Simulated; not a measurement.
# CH2F2GeO at 4 levels of theory: results, times and hardware

CH2F2GeO (SMILES FC[O][Ge][F]) has 7 atoms, and is taken here as neutral and with spin multiplicity 1. A run at the CCSD(T)/def2-SVP level (98 basis functions) needed 20 s, on 1 thread of an Arm Neoverse V1.

Neighbour distances include: Ge–F 1.76 Å, Ge–O 1.79 Å, C–F 1.36 Å, C–O 1.38 Å. Single points, run with an electronic-structure code. Each run used 1 thread of an Arm Neoverse V1.
- PBE0 (def2-TZVPD, 229 functions; also forces): 17 s; energy −2390.84526 hartree, HOMO–LUMO gap 6.08 eV, dipole 2.02 D
- MP2 (def2-TZVPP, 200 functions; 13 frozen orbitals): 8.1 s; energy −2389.46664 hartree, correlation energy −1.12753 hartree
- CCSD(T) (def2-SVP, 98 functions; 13 frozen orbitals): 20 s; energy −2388.61102 hartree, correlation energy −0.93217 hartree

No ratio to PBE0/def2-TZVPD is drawn for MP2/def2-TZVPP or CCSD(T)/def2-SVP, since the runs differ in settings.

Another geometry was used too. Neighbour distances include: Ge–F 1.83 Å, Ge–O 1.78 Å, C–F 1.37 Å, C–O 1.37 Å. Single point, run with an electronic-structure code. Settings: def2-SVP (98 functions); no search from other starts. r²SCAN-D4 took 3.3 s on 1 thread of an Arm Neoverse V1. Result: energy −2390.61700 hartree.

The CCSD(T)/def2-SVP run was launched with `dft run input.yaml --threads 1 --pin off --max-ram 2610MiB --events-out events.jsonl --progress --plain --runs-dir runs`.

Each time is the wall time of a single run on a host shared with other jobs, which makes it rough. The program was a development build of December 2026, and later builds may differ in speed. Unless noted, its times include a search for a lower state from other starts. Results belong to these settings; their convergence is not shown here.
